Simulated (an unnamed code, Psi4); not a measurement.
# Timings for C6H7N: MP3 and more

C6H7N (SMILES Cc1ccncc1) has 14 atoms, and is taken here as neutral and with spin multiplicity 3, which need not be its ground state. A run at the MP3/6-31G* level (112 basis functions) finished in 53 s in Psi4, on 1 thread of an Intel Xeon Platinum 8259CL (Cascade Lake).

Neighbour distances: C–N 1.33 Å, C–C 1.39 to 1.50 Å, C–H 1.08 to 1.09 Å. Single points, run with Psi4 1.11. Settings: 6-31G* (112 functions); unrestricted.

| Method | Energy (hartree) | Correlation energy (hartree) | Dipole (D) | Wall time | Hardware | Notes |
| --- | --- | --- | --- | --- | --- | --- |
| ωB97M-V | −287.30103 | – | 0.42 | 8.5 min | 1 thread, Intel Xeon 6975P-C (Granite Rapids) |  |
| DSD-PBEP86 | −286.76874 | – | – | 2.3 min | 1 thread, Intel Xeon Platinum 8259CL (Cascade Lake) | 7 frozen orbitals; density fitting for correlation |
| MP3 | −286.48499 | −0.89054 | – | 53 s | 1 thread, Intel Xeon Platinum 8259CL (Cascade Lake) | 7 frozen orbitals |

No ratio to ωB97M-V is drawn for DSD-PBEP86 or MP3, since the runs differ in hardware and settings. ⟨S²⟩ of the unrestricted determinant reaches 2.36, against 2.00 for a pure spin state.

Another geometry was used too. Neighbour distances: C–N 1.32 Å, C–C 1.38 to 1.50 Å, C–H 1.08 to 1.09 Å. Single point, run with the unnamed code. Settings: def2-SVP (133 functions); unrestricted; no search from other starts. r²SCAN-D4 result: energy −287.06831 hartree.

The MP3/6-31G* run was launched with `python job.py`.

Times are wall-clock times, each measured once on a host shared with other jobs, which makes it rough. Results belong to these settings; their convergence is not shown here.
